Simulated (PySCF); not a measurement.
# The cost of calculations on C5H10N2OSi

C5H10N2OSi (SMILES COc1cccn1[SiH2]N) has 19 atoms, and is taken here as neutral and with spin multiplicity 1. An NMR calculation at the PBE0/pcSseg-1 level (210 basis functions) took 85 s in PySCF, on 1 thread of an AMD EPYC. Every run below took under five minutes.

Neighbour distances include: Si–N 1.72 to 1.79 Å, C–O 1.35 to 1.40 Å, C–N 1.37 to 1.39 Å, C–C 1.37 to 1.43 Å. NMR calculations, run with PySCF 2.14.0 (with in-house routines). Settings: pcSseg-1 (210 functions); density fitting. Each one ran with 1 thread of an AMD EPYC.

| Method | Mean C shielding (ppm) | Mean H shielding (ppm) | HOMO–LUMO gap (eV) | Wall time | Notes |
| --- | --- | --- | --- | --- | --- |
| CAM-B3LYP | 73.7 | 27.29 | 8.39 | 1.7 min |  |
| PBE0 | 78.5 | 27.20 | 6.18 | 85 s | also field gradients |

No cost ratio is given, since the runs differ in settings.

Times are wall-clock times, each measured once on a shared host, where other jobs can slow it. The results hold for the settings shown, and need not be converged.
